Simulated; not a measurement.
# C5H11OP: results and run times by method

C5H11OP (SMILES CC1CCP1(C)=O) has 18 atoms, and is taken here as neutral and with spin multiplicity 1. A run at the CCSD(T)/def2-SVP level (157 basis functions) finished in 51 s, on 4 threads of an Arm Neoverse V1. Every run below took under a minute.

Neighbour distances: P–O 1.50 Å, C–P 1.83 to 1.86 Å, C–C 1.52 to 1.56 Å, C–H 1.10 Å. Single points, computed with an electronic-structure code. Hardware for each run: 4 threads of an Arm Neoverse V1.

| Method | Basis | Energy (hartree) | Correlation energy (hartree) | Wall time | Notes |
| --- | --- | --- | --- | --- | --- |
| MP2 | def2-TZVPP (382 functions) | −612.74793 | −1.26102 | 14 s | 11 frozen orbitals |
| CCSD(T) | def2-SVP (157 functions) | −612.16172 | −1.12468 | 51 s | 11 frozen orbitals |

No ratio is drawn from the two times, since the runs differ in settings.

Another geometry was used too. Neighbour distances: P–O 1.47 Å, C–P 1.83 to 1.87 Å, C–C 1.52 to 1.54 Å, C–H 1.08 to 1.10 Å. Single point, computed with an electronic-structure code. Settings: def2-SVP (157 functions); no search from other starts. r²SCAN-D4 took 2.4 s on 4 threads of an Arm Neoverse V1. Result: energy −613.24914 hartree.

The CCSD(T)/def2-SVP run was launched with `dft run input.yaml --threads 4 --pin off --max-ram 7830MiB --events-out events.jsonl --progress --plain --runs-dir runs`.

Each time is the wall time of a single run on a host shared with other jobs, which makes it rough. The program was a development build of December 2026, and later builds may differ in speed. Unless noted, its times include a search for a lower state from other starts. The results hold for the settings shown, and need not be converged.
